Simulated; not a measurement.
# How long does CCSD(T) take for C3H2ClF3O?

C3H2ClF3O (SMILES O=C(Cl)CC(F)(F)F) has 10 atoms, and is taken here as neutral and with spin multiplicity 1. A run at the CCSD(T)/def2-SVP level (126 basis functions) needed 35 s, on 2 threads of an Intel Xeon at 2.7 GHz. Every run below took under a minute.

Neighbour distances include: C–Cl 1.78 Å, C–F 1.33 to 1.34 Å, C–O 1.18 Å, C–C 1.50 to 1.51 Å. Single points, run with an electronic-structure code. Hardware for each run: 2 threads of an Intel Xeon at 2.7 GHz.

| Method | Basis | Energy (hartree) | Correlation energy (hartree) | Wall time | Notes |
| --- | --- | --- | --- | --- | --- |
| MP2 | def2-TZVPP (287 functions) | −949.32132 | −1.63481 | 13 s | 12 frozen orbitals |
| CCSD(T) | def2-SVP (126 functions) | −948.25589 | −1.32506 | 35 s | 12 frozen orbitals |

No ratio is drawn from the two times, since the runs differ in settings.

Another geometry was used too. Neighbour distances include: C–Cl 1.75 Å, C–F 1.33 to 1.34 Å, C–O 1.18 Å, C–C 1.51 to 1.53 Å. Single point, computed with an electronic-structure code. Settings: def2-SVP (126 functions); no search from other starts. r²SCAN-D4 took 2.6 s on 2 threads of an Intel Xeon at 2.7 GHz. Result: energy −949.72429 hartree.

The CCSD(T)/def2-SVP run was launched with `dft run input.yaml --threads 2 --pin off --max-ram 4350MiB --events-out events.jsonl --progress --plain --runs-dir runs`.

Each time is the wall time of a single run on a shared host, where other jobs can slow it. The program was a development build of December 2026, and later builds may differ in speed. Unless noted, its times include a search for a lower state from other starts. Results belong to these settings; their convergence is not shown here.
